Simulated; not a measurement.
# Timings for Al2HO2F: HF and r²SCAN

Al2HO2F (SMILES [F][Al-]12[O][Al]1[OH+]2) has 6 atoms, and is taken here as neutral and with spin multiplicity 1. A run at the r²SCAN-D4/def2-SVP level (83 basis functions) finished in 1.2 s, on 1 thread of an Intel Xeon 6975P-C (Granite Rapids). Every run below took under ten seconds.

Neighbour distances: Al–Al 2.59 Å, Al–F 1.65 Å, Al–O 1.69 to 2.14 Å, O–H 0.96 Å. Single points, run with an electronic-structure code. Hardware for each run: 1 thread of an Intel Xeon 6975P-C (Granite Rapids).
- r²SCAN-D4 (def2-SVP, 83 functions; no search from other starts): 1.2 s; energy −735.44239 hartree, HOMO–LUMO gap 2.98 eV
- HF (STO-3G, 34 functions): 0.14 s; energy −724.43408 hartree

No ratio is drawn from the two times, since the runs differ in settings.

The r²SCAN-D4/def2-SVP run was launched with `dft run input.yaml --threads 1 --pin off --max-ram 2610MiB --events-out events.jsonl --progress --plain --runs-dir runs`.

Each time is the wall time of a single run on a shared host, where other jobs can slow it. The program was a development build of December 2026, and later builds may differ in speed. Unless noted, its times include a search for a lower state from other starts. Results belong to these settings; their convergence is not shown here.
